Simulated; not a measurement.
# What r²SCAN and CCSD(T) cost for C3H7ClOSi

C3H7ClOSi (SMILES O=CC[SiH2]CCl) has 13 atoms, and is taken here as neutral and with spin multiplicity 1. A run at the CCSD(T)/def2-SVP level (127 basis functions) finished in 21 s, on 2 threads of an Arm Neoverse V2.

Neighbour distances include: C–Cl 1.81 Å, Si–C 1.90 to 1.91 Å, C–O 1.22 Å, C–C 1.50 Å. Single points, run with an electronic-structure code. Hardware for each run: 2 threads of an Arm Neoverse V2.

| Method | Basis | Energy (hartree) | Correlation energy (hartree) | Wall time | Notes |
| --- | --- | --- | --- | --- | --- |
| MP2 | def2-TZVPP (306 functions) | −942.11639 | −1.04707 | 9.6 s | 14 frozen orbitals |
| CCSD(T) | def2-SVP (127 functions) | −941.50269 | −0.91763 | 21 s | 14 frozen orbitals |

No cost ratio is given, since the runs differ in settings.

Another geometry was used too. Neighbour distances include: C–Cl 1.79 Å, Si–C 1.91 to 1.92 Å, C–O 1.20 Å, C–C 1.48 Å. Single point, run with an electronic-structure code. Settings: def2-SVP (127 functions); no search from other starts. r²SCAN-D4 took 2.4 s on 2 threads of an Arm Neoverse V2. Result: energy −942.89524 hartree, HOMO–LUMO gap 4.48 eV.

The CCSD(T)/def2-SVP run was launched with `dft run input.yaml --threads 2 --pin off --max-ram 5220MiB --events-out events.jsonl --progress --plain --runs-dir runs`.

Each time is the wall time of a single run on a shared host, where other jobs can slow it. The program was a development build of December 2026, and later builds may differ in speed. Unless noted, its times include a search for a lower state from other starts. Results belong to these settings; their convergence is not shown here.
